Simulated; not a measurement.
# Timings for SiPH3: PBE, CCSDT(Q) and more

SiPH3 has 5 atoms, and is taken here as neutral and with spin multiplicity 5, which need not be its ground state. A run at the CCSDT(Q)/cc-pVDZ level (51 basis functions) finished in 53 s, on 1 thread of an Arm Neoverse V2.

Neighbour distances: Si–P 2.25 Å, P–H 1.42 Å, Si–H 1.49 Å. Single points, computed with an electronic-structure code. Hardware for each run: 1 thread of an Arm Neoverse V2.

| Method | Basis | Energy (hartree) | Correlation energy (hartree) | Wall time | Notes |
| --- | --- | --- | --- | --- | --- |
| PBE | cc-pVDZ (51 functions) | −632.01903 | – | 8.5 s | unrestricted |
| r²SCAN | cc-pVDZ (51 functions) | −632.27966 | – | 21 s | unrestricted |
| HF | cc-pVDZ (51 functions) | −631.13933 | – | 1.8 s | unrestricted |
| B3LYP | cc-pVDZ (51 functions) | −632.36390 | – | 5.5 s | unrestricted |
| PBE0 | cc-pVDZ (51 functions) | −632.07841 | – | 3.2 s | unrestricted |
| ωB97M-V | cc-pVDZ (51 functions) | −632.26058 | – | 17 s | unrestricted |
| PBE-QIDH | cc-pVDZ (51 functions) | −631.87913 | – | 4.6 s | 10 frozen orbitals; unrestricted |
| MP2 | def2-mTZVP (53 functions) | −631.27859 | −0.13510 | 2.0 s | 10 frozen orbitals; unrestricted; also forces |
| RPA@PBE | cc-pVDZ (51 functions) | −631.48279 | −0.37185 | 11 s | 10 frozen orbitals; unrestricted |
| SC-NEVPT2(6,8) | STO-3G (21 functions) | −625.03101 | – | 1.6 s | frozen core; restricted open-shell; scalar-relativistic |
| CCSD(T) | cc-pVDZ (51 functions) | −631.35886 | −0.22097 | 12 s | 10 frozen orbitals; unrestricted |
| CCSDT | 6-31G* (44 functions) | −631.28943 | −0.19136 | 16 s | 10 frozen orbitals; restricted open-shell |
| CCSDT(Q) | cc-pVDZ (51 functions) | −631.36107 | −0.22318 | 53 s | 10 frozen orbitals; unrestricted |

No ratio to PBE/cc-pVDZ is drawn for the higher levels, because of different settings or searches for a lower state. Some correlated runs don't start from the lowest Hartree–Fock determinant. CCSDT(Q)/cc-pVDZ lies 2.21 millihartree below CCSD(T)/cc-pVDZ. The T1 diagnostic reaches 0.049, so coupled cluster is less dependable here than usual.

The CCSDT(Q)/cc-pVDZ run was launched with `dft run in.yaml --threads 1 --pin off --events-out ev --progress --plain --max-ram 2393MiB`.

Times are wall-clock times, each measured once on a shared host, where other jobs can slow it. The program was a development build of December 2026, and later builds may differ in speed. Unless noted, its times include a search for a lower state from other starts. Results belong to these settings; their convergence is not shown here.
